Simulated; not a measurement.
# Timings for C4H5BrCl2: r²SCAN, CCSD(T) and more

C4H5BrCl2 (SMILES CC(Br)=C(Cl)CCl) has 12 atoms, and is taken here as neutral and with spin multiplicity 1. A run at the CCSD(T)/def2-SVP level (149 basis functions) finished in 38 s, on 4 threads of an Arm Neoverse V2. Every run below took under a minute.

Neighbour distances: C–Br 1.89 Å, C–Cl 1.74 to 1.82 Å, C–C 1.35 to 1.49 Å, C–H 1.10 Å. Single points, run with an electronic-structure code. Each run used 4 threads of an Arm Neoverse V2.

| Method | Basis | Energy (hartree) | Correlation energy (hartree) | Wall time | Notes |
| --- | --- | --- | --- | --- | --- |
| MP2 | def2-TZVPP (326 functions) | −3647.17338 | −1.32530 | 12 s | 23 frozen orbitals |
| CCSD(T) | def2-SVP (149 functions) | −3646.18521 | −1.14240 | 38 s | 23 frozen orbitals |

No ratio is drawn from the two times, since the runs differ in settings.

Another geometry was used too. Neighbour distances: C–Br 1.91 Å, C–Cl 1.74 to 1.80 Å, C–C 1.33 to 1.49 Å, C–H 1.09 Å. Single point, computed with an electronic-structure code. Settings: def2-SVP (149 functions); no search from other starts. r²SCAN-D4 took 2.4 s on 4 threads of an Arm Neoverse V2. Result: energy −3649.10168 hartree.

The CCSD(T)/def2-SVP run was launched with `dft run input.yaml --threads 4 --pin off --max-ram 7830MiB --events-out events.jsonl --progress --plain --runs-dir runs`.

Times are wall-clock times, each measured once on a shared host, where other jobs can slow it. The program was a development build of December 2026, and later builds may differ in speed. Unless noted, its times include a search for a lower state from other starts. The results hold for the settings shown, and need not be converged.
